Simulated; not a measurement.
# NiH8O4 at 10 levels of theory: results, times and hardware

NiH8O4 has 13 atoms, and is taken here with a charge of +2 and with spin multiplicity 3, which need not be its ground state. A run at the CCSD(T)/def2-SVP level (127 basis functions) took 2.0 min, on 4 threads of an Intel Xeon Platinum 8259CL (Cascade Lake), building on an earlier run. Every run below took under five minutes.

Neighbour distances: Ni–O 1.96 to 2.00 Å, O–H 0.98 Å. Single points, run with an electronic-structure code. Settings: unrestricted; no search from other starts; started from an earlier run. Each run used 4 threads of an Intel Xeon Platinum 8259CL (Cascade Lake).

| Method | Basis | Energy (hartree) | Correlation energy (hartree) | Wall time | Notes |
| --- | --- | --- | --- | --- | --- |
| LDA | def2-TZVP (217 functions) | −1808.74406 | – | 3.2 s |  |
| PBE-D4 | def2-TZVP (217 functions) | −1813.05361 | – | 4.3 s |  |
| r²SCAN-D4 | def2-TZVP (217 functions) | −1813.47120 | – | 11 s | also forces |
| HF | def2-TZVP (217 functions) | −1810.64682 | – | 17 s | also forces |
| B3LYP-D4 | def2-TZVP (217 functions) | −1813.68492 | – | 16 s |  |
| HSE06-D4 | def2-TZVP (217 functions) | −1813.05326 | – | 18 s |  |
| PBE0-D4 | def2-TZVP (217 functions) | −1813.07166 | – | 17 s |  |
| MP2 | def2-TZVP (217 functions) | −1812.15732 | −1.51050 | 10 s | 9 frozen orbitals |
| RPA@PBE | def2-TZVP (217 functions) | −1812.77418 | −2.26858 | 9.5 s | 9 frozen orbitals |
| CCSD(T) | def2-SVP (127 functions) | −1811.23495 | −1.14869 | 2.0 min | 9 frozen orbitals |

No ratio to PBE-D4/def2-TZVP is drawn for the higher levels, because of different settings or a start from an earlier run.

The CCSD(T)/def2-SVP run was launched with `dft run in.yaml --threads 4 --pin off --events-out ev --progress --plain --max-ram 8704MiB`.

Each time is the wall time of a single run on a shared host, where other jobs can slow it. The times of the program are those of a development build of December 2026. Results belong to these settings; their convergence is not shown here.
